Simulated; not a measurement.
How long does CCSD(T) take for SiAsNH6?

SiAsNH6 has 9 atoms, and is taken here as neutral and with spin multiplicity 1. A run at the CCSD(T)/def2-TZVPP level (205 basis functions) needed 30 s, on 8 threads of an Arm Neoverse V1.

Neighbour distances include: Si–As 2.36 Å, Si–N 1.72 Å, As–H 1.52 Å, Si–H 1.49 Å. The geometry need not be a minimum. Single points, run with an electronic-structure code. Hardware for each run: 8 threads of an Arm Neoverse V1.

Method     Basis                       Energy (hartree)  Correlation energy (hartree)  HOMO–LUMO gap (eV)  Wall time  Notes
LDA        def2-TZVPP (205 functions)  −2578.84703       –                             –                   0.55 s
PBE-D4     def2-TZVPP (205 functions)  −2583.23415       –                             –                   0.80 s
B97M-V     def2-TZVPP (205 functions)  −2583.29547       –                             –                   3.2 s
r²SCAN-D4  def2-TZVPP (205 functions)  −2583.72512       –                             –                   1.9 s
B3LYP-D4   def2-TZVPP (205 functions)  −2583.87316       –                             –                   1.1 s
PBE0-D4    def2-TZVPP (205 functions)  −2583.33570       –                             7.24                1.1 s
ωB97M-V    def2-TZVPP (205 functions)  −2583.60754       –                             –                   3.3 s
PBE-QIDH   def2-TZVPP (205 functions)  −2582.91646       –                             –                   1.9 s      15 frozen orbitals
MP2        def2-QZVPP (396 functions)  −2582.12810       −0.92834                      –                   7.0 s      15 frozen orbitals
RPA@PBE    def2-TZVPP (205 functions)  −2582.12768       −1.03487                      –                   1.8 s      15 frozen orbitals
CCSD(T)    def2-TZVPP (205 functions)  −2581.82205       −0.67981                      –                   30 s       15 frozen orbitals

With matching settings and hardware, PBE-QIDH/def2-TZVPP took about 0.61 times as long as B97M-V/def2-TZVPP, RPA@PBE/def2-TZVPP about 0.56 times and CCSD(T)/def2-TZVPP about 9.2 times. A ratio under one can come from fewer iterations or a quieter host. No ratio to B97M-V/def2-TZVPP is drawn for MP2/def2-QZVPP, since the runs differ in settings.

The CCSD(T)/def2-TZVPP run was launched with:
    dft run in.yaml --threads 8 --pin off --events-out ev --progress --plain --max-ram 19148MiB

Times are wall-clock times, each measured once on a host shared with other jobs, which makes it rough. The times of the program are those of a development build of December 2026. Unless noted, its times include a search for a lower state from other starts. The results hold for the settings shown, and need not be converged.
